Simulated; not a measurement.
# How long does r²SCAN take for ZnSn2N?

The system is a crystal of composition ZnSn2N. A run at the r²SCAN level (4 atoms, 10×10×6 k mesh) finished in 66 s, on 1 thread of an Intel Xeon Platinum 8375C (Ice Lake).

Cell: 4 atoms, space group Pmm2, edges of 3.516, 3.620 and 6.720 Å, angles of 90°, 21.39 Å³ per atom. Single points with forces and stress, computed with an electronic-structure code. Settings: a 10×10×6 k mesh; no spin polarisation. Each one ran with 1 thread of an Intel Xeon Platinum 8375C (Ice Lake).

| Method | Basis | Gap (eV) | Pressure (GPa) | Largest force (eV/Å) | Wall time | Notes |
| --- | --- | --- | --- | --- | --- | --- |
| PBE | PAW, 420 eV | none | 0.0 | 0.001 | 1.9 min | also bands on a path, DOS, Bader charges and populations |
| r²SCAN | PAW, 500 eV | none | −2.5 | 0.163 | 66 s |  |

No cost ratio is given, since the runs differ in settings.

The r²SCAN run was launched with `dft run input.yaml --threads 1 --pin off --max-ram 2560MiB --backend cpu --events-out ev --progress --plain --runs-dir out`.

Times are wall-clock times, each measured once on a shared host, where other jobs can slow it. The program was a development build of December 2026, and later builds may differ in speed. The results hold for the settings shown, and need not be converged.
